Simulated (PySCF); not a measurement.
# C7H5FO2: results and run times by method

C7H5FO2 (SMILES C=Cc1ccoc1C(=O)F) has 15 atoms, and is taken here as neutral and with spin multiplicity 1. An NMR calculation at the PBE0/pcSseg-1 level (195 basis functions) needed 30 s in PySCF, on 1 thread of an Arm Neoverse V2.

Neighbour distances: C–F 1.37 Å, C–O 1.19 to 1.35 Å, C–C 1.33 to 1.44 Å, C–H 1.07 to 1.08 Å. NMR calculations with field gradients, run with PySCF 2.14.0 (with in-house routines). Settings: density fitting.

| Method | Basis | Mean C shielding (ppm) | Mean H shielding (ppm) | HOMO–LUMO gap (eV) | Wall time | Hardware | Notes |
| --- | --- | --- | --- | --- | --- | --- | --- |
| BP86 | def2-SVPD (249 functions) | 61.9 | 24.90 | 3.25 | 72 s | 1 thread, Arm Neoverse V1 | also a triplet excitation |
| PBE0 | pcSseg-1 (195 functions) | 47.1 | 24.70 | 5.08 | 30 s | 1 thread, Arm Neoverse V2 |  |

No cost ratio is given, since the runs differ in hardware and settings.

Each time is the wall time of a single run on a shared host, where other jobs can slow it. Results belong to these settings; their convergence is not shown here.
